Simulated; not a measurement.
K2I2 at 3 levels of theory: results, times and hardware

K2I2 has 4 atoms, and is taken here as neutral and with spin multiplicity 3, which need not be its ground state. A run at the PBE0-D4/def2-TZVP level (166 basis functions) needed 17 s, on 4 threads of an Arm Neoverse V1.

Neighbour distances: K–I 3.28 Å, K–K 4.25 Å. Single points, run with an electronic-structure code. Settings: def2-TZVP (166 functions); unrestricted; no search from other starts; core potential. Hardware for each run: 4 threads of an Arm Neoverse V1.

Method     Energy (hartree)  Wall time  Notes
PBE-D4     −1794.88113       12 s       started from an earlier run
r²SCAN-D4  −1795.49515       28 s       started from an earlier run
PBE0-D4    −1795.01747       17 s

No ratio to PBE-D4 is drawn for r²SCAN-D4 or PBE0-D4, because of different settings or a start from an earlier run.

The PBE0-D4 run was launched with:
    dft run in.yaml --threads 4 --pin off --events-out ev --progress --plain --max-ram 3916MiB

Times are wall-clock times, each measured once on a shared host, where other jobs can slow it. The program was a development build of December 2026, and later builds may differ in speed. Results belong to these settings; their convergence is not shown here.
